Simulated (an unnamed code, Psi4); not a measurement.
# Timings for C6H12: BLYP, B3LYP and more

C6H12 (SMILES C=CC(C)(C)C) has 18 atoms, and is taken here as neutral and with spin multiplicity 3, which need not be its ground state.

Neighbour distances: C–C 1.33 to 1.53 Å, C–H 1.08 to 1.09 Å. Single points, computed with Psi4 1.11. Settings: 6-31G* (108 functions); unrestricted. Hardware for each run: 1 thread of an Intel Xeon Platinum 8488C (Sapphire Rapids).

| Method | Energy (hartree) | Dipole (D) | Wall time | Notes |
| --- | --- | --- | --- | --- |
| BLYP | −235.50396 | 0.16 | 94 s | also forces |
| revPBE | −235.58765 | 0.15 | 75 s |  |
| TPSS | −235.71446 | 0.13 | 3.4 min | also forces |

No ratio to BLYP is drawn for TPSS, because of possibly different loads on the hosts.

The geometry is the same as above. Single point, computed with the unnamed code. Settings: 6-31G* (114 functions); unrestricted. B3LYP result: energy −235.67807 hartree.

The B3LYP run was launched with `dft run molecule.yaml --threads 1 --pin off --max-ram 3480MiB --events-out events.jsonl --progress --plain --runs-dir runs`.

Times are wall-clock times, each measured once on a host shared with other jobs, which makes it rough. The results hold for the settings shown, and need not be converged.
